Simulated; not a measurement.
# How long does r²SCAN take for CH8B2Sn?

CH8B2Sn (SMILES CB[BH][SnH3]) has 12 atoms, and is taken here as neutral and with spin multiplicity 1. A run at the r²SCAN-D4/def2-SVP level (108 basis functions) took 2.0 s, on 2 threads of an Arm Neoverse V1. Every run below took under ten seconds.

Neighbour distances include: B–Sn 2.20 Å, B–C 1.58 Å, B–B 1.60 Å, Sn–H 1.67 Å. Single points, run with an electronic-structure code. Each run used 2 threads of an Arm Neoverse V1.

| Method | Basis | Energy (hartree) | Wall time | Notes |
| --- | --- | --- | --- | --- |
| r²SCAN-D4 | def2-SVP (108 functions) | −306.77456 | 2.0 s | no search from other starts; core potential |
| HF | STO-3G (50 functions) | −6054.08352 | 0.44 s |  |

No ratio is drawn from the two times, since the runs differ in settings.

The r²SCAN-D4/def2-SVP run was launched with `dft run input.yaml --threads 2 --pin off --max-ram 4350MiB --events-out events.jsonl --progress --plain --runs-dir runs`.

Times are wall-clock times, each measured once on a host shared with other jobs, which makes it rough. The times of the program are those of a development build of December 2026. Unless noted, its times include a search for a lower state from other starts. The results hold for the settings shown, and need not be converged.
